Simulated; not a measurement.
What PBE and PBE0 cost for Ge5

Ge5 has 5 atoms, and is taken here as neutral and with spin multiplicity 1. A run at the PBE0-D4/def2-TZVPD level (270 basis functions) needed 12 s, on 4 threads of an Arm Neoverse V2. Every run below took under a minute.

Neighbour distances: Ge–Ge 2.50 to 2.95 Å. Single points, computed with an electronic-structure code. Settings: def2-TZVPD (270 functions); no search from other starts. Hardware for each run: 4 threads of an Arm Neoverse V2.

Method     Energy (hartree)  HOMO–LUMO gap (eV)  Wall time  Notes
PBE-D4     −10383.55377      0.17                4.3 s      started from an earlier run
r²SCAN-D4  −10385.03949      0.25                9.5 s      started from an earlier run
PBE0-D4    −10383.78651      1.46                12 s

No ratio to PBE-D4 is drawn for r²SCAN-D4 or PBE0-D4, because of different settings or a start from an earlier run.

The PBE0-D4 run was launched with:
    dft run in.yaml --threads 4 --pin off --events-out ev --progress --plain --max-ram 4787MiB

Each time is the wall time of a single run on a shared host, where other jobs can slow it. The program was a development build of December 2026, and later builds may differ in speed. The results hold for the settings shown, and need not be converged.
